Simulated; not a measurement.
# What PBE and HSE06 cost for W23SbHS48

The system is a supercell of composition W23SbHS48 with a charge of −1 per cell. A run at the HSE06 level (73 atoms, 1×1×1 shifted k mesh) needed 73 s, on one NVIDIA H100 GPU and 4 threads of an AMD EPYC 7R13 (Zen 3), building on an earlier run. Every run below took under five minutes.

Cell: 73 atoms, edges of 10.833, 10.833 and 12.165 Å, angles of 90°, 90° and 120°, 16.93 Å³ per atom. Single points with forces, run with an electronic-structure code. Settings: spin-polarised; total moment held. Each one ran with one NVIDIA H100 GPU and 4 threads of an AMD EPYC 7R13 (Zen 3).

| Method | Basis | k mesh | Gap (eV) | Largest force (eV/Å) | Net moment (μB) | Wall time | Notes |
| --- | --- | --- | --- | --- | --- | --- | --- |
| PBE | PAW (an earlier set), 420 eV | 2×2×2 shifted | 0.07 | 0.228 | 1.00 | 27 s | started from an earlier run; also populations, field gradients and analysis of states |
| r²SCAN | PAW (an earlier set), 500 eV | 2×2×2 shifted | 0.16 | 0.334 | 1.00 | 29 s |  |
| HSE06 | PAW (an earlier set), 420 eV | 1×1×1 shifted | – | 0.538 | – | 73 s | started from an earlier run; also populations, field gradients and analysis of states |

No ratio to PBE is drawn for r²SCAN or HSE06, since the runs differ in settings. At one k point in this cell, the results of HSE06 may be off. A busy host probably lengthened the run of HSE06.

Times are wall-clock times, each measured once on a host shared with other jobs, which makes it rough. Other jobs may have used the GPU too. The times of the program are those of a development build of December 2026. With spin, its times can include a search for a lower state. Gaps lie between the cell's highest filled and lowest empty level on the k mesh. Results belong to these settings; their convergence is not shown here.
